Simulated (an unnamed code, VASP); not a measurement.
Si16C16H at 4 levels of theory: results, times and hardware

The system is a supercell of composition Si16C16H with a charge of −1 per cell.

Cell: 33 atoms, edges of 7.586 Å, angles of 109.5°, 10.18 Å³ per atom. Single points with forces, computed with the unnamed code. Settings: a 1×1×1 shifted k mesh; no spin polarisation. Each one ran with one NVIDIA H100 GPU and 2 threads of an AMD EPYC 7R13 (Zen 3).

Method  Basis        Gap (eV)  Largest force (eV/Å)  Wall time
LDA     PAW, 420 eV  1.19      0.123                 2.2 s
PBE     PAW, 550 eV  1.24      0.022                 1.7 s
r²SCAN  PAW, 500 eV  1.41      0.334                 1.6 s

No ratio to PBE is drawn for r²SCAN, since the runs differ in settings.

Cell: 33 atoms, edges of 7.586 Å, angles of 109.5°, 10.18 Å³ per atom. Its atoms' positions may differ from those above. Single points with forces and stress, computed with VASP 6.6.1. Settings: a 1×1×1 k mesh; no spin polarisation.

Method   Basis                   Largest force (eV/Å)  Hardware                                          Notes
PBE      PAW (C, H, Si), 520 eV  0.015                 1 MPI rank, Intel Xeon Platinum 8375C (Ice Lake)
r²SCANh  PAW (C, H, Si), 580 eV  0.193                 1 MPI rank, Intel Xeon                            PRECFOCK = Fast; also fields on a grid

Each step of the r²SCANh run was launched with:
    mpirun -np 1 vasp_gam > vasp.out

Each time is the wall time of a single run on a host shared with other jobs, which makes it rough. Other jobs may have used the GPU too. The unnamed code was a development build of December 2026, and later builds may differ in speed. Gaps lie between the cell's highest filled and lowest empty level on the k mesh. The 1×1×1 mesh is coarse, and a denser one would cost more. The results hold for the settings shown, and need not be converged.
